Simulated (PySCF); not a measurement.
# Timings for C3H5FNa: HF, BHandHLYP and more

C3H5FNa has 10 atoms, and is taken here with a charge of +1 and with spin multiplicity 1. A run at the BHandHLYP/def2-TZVP level (186 basis functions) finished in 5.5 s in PySCF, on 1 thread of an Arm Neoverse V1. Every run below took under ten seconds.

Neighbour distances: Na–F 2.11 Å, C–F 1.41 Å, C–C 1.32 to 1.48 Å, C–H 1.09 to 1.10 Å. Single points, run with PySCF 2.14.0 (with in-house routines). Settings: def2-TZVP (186 functions); density fitting. Each one ran with 1 thread of an Arm Neoverse V1.

| Method | Energy (hartree) | HOMO–LUMO gap (eV) | Wall time |
| --- | --- | --- | --- |
| HF | −377.71881 | 10.10 | 2.1 s |
| BHandHLYP | −379.23149 | 7.14 | 5.5 s |
| ωB97X-D3(BJ) | −379.43203 | 9.58 | 7.5 s |

No ratio to HF is drawn for BHandHLYP or ωB97X-D3(BJ), since the runs differ in settings.

Times are wall-clock times, each measured once on a host shared with other jobs, which makes it rough. Results belong to these settings; their convergence is not shown here.
